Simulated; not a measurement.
# How long does PBE-QIDH take for B2H3F3?

B2H3F3 has 8 atoms, and is taken here with a charge of +1 and with spin multiplicity 2. A run at the PBE-QIDH/def2-mTZVP level (104 basis functions) needed 9.0 s, on 4 threads of an Arm Neoverse V1. Every run below took under ten seconds.

Neighbour distances: B–F 1.33 to 1.34 Å, B–B 1.81 Å, B–H 1.20 to 1.38 Å. Single points, run with an electronic-structure code. Settings: unrestricted. Each run used 4 threads of an Arm Neoverse V1.

| Method | Basis | Energy (hartree) | Wall time | Notes |
| --- | --- | --- | --- | --- |
| PBE-D4 | def2-TZVP (173 functions) | −350.51229 | 2.2 s | no search from other starts; started from an earlier run |
| r²SCAN-D4 | def2-TZVP (173 functions) | −350.71619 | 4.2 s | no search from other starts; started from an earlier run |
| PBE0-D4 | def2-TZVP (173 functions) | −350.50203 | 5.5 s | no search from other starts; started from an earlier run |
| PBE-QIDH | def2-mTZVP (104 functions) | −350.34170 | 9.0 s | 5 frozen orbitals |

No ratio to PBE-D4/def2-TZVP is drawn for r²SCAN-D4/def2-TZVP, PBE0-D4/def2-TZVP or PBE-QIDH/def2-mTZVP, because of different settings or a start from an earlier run.

The PBE-QIDH/def2-mTZVP run was launched with `dft run in.yaml --threads 4 --pin off --events-out ev --progress --plain --max-ram 3916MiB`.

Each time is the wall time of a single run on a host shared with other jobs, which makes it rough. The program was a development build of December 2026, and later builds may differ in speed. Unless noted, its times include a search for a lower state from other starts. The results hold for the settings shown, and need not be converged.
